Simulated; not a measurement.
# CFGeSn at 3 levels of theory: results, times and hardware

CFGeSn has 4 atoms, and is taken here as neutral and with spin multiplicity 2. A run at the CCSD(T)/def2-SVP level (86 basis functions) took 1.7 min, on 1 thread of an Intel Xeon at 2.5 GHz (Skylake/Cascade Lake). Every run below took under five minutes.

Neighbour distances include: Sn–Ge 3.19 Å, Sn–F 2.25 Å, Sn–C 2.08 Å, Ge–F 2.03 Å. Single points, run with an electronic-structure code. Settings: unrestricted; core potential. Each run used 1 thread of an Intel Xeon at 2.5 GHz (Skylake/Cascade Lake).

| Method | Basis | Energy (hartree) | Correlation energy (hartree) | Dipole (D) | Wall time | Notes |
| --- | --- | --- | --- | --- | --- | --- |
| PBE0 | def2-TZVPD (187 functions) | −2428.84443 | – | 1.75 | 50 s | also forces |
| MP2 | def2-TZVPP (160 functions) | −2426.92152 | −0.90063 | – | 4.2 min | 15 frozen orbitals |
| CCSD(T) | def2-SVP (86 functions) | −2426.20042 | −0.62174 | – | 1.7 min | 15 frozen orbitals |

No ratio to PBE0/def2-TZVPD is drawn for MP2/def2-TZVPP or CCSD(T)/def2-SVP, since the runs differ in settings. ⟨S²⟩ of the unrestricted determinant reaches 0.97, against 0.75 for a pure spin state.

The CCSD(T)/def2-SVP run was launched with `dft run input.yaml --threads 1 --pin off --max-ram 2610MiB --events-out events.jsonl --progress --plain --runs-dir runs`.

Times are wall-clock times, each measured once on a shared host, where other jobs can slow it. The program was a development build of December 2026, and later builds may differ in speed. Unless noted, its times include a search for a lower state from other starts. Results belong to these settings; their convergence is not shown here.
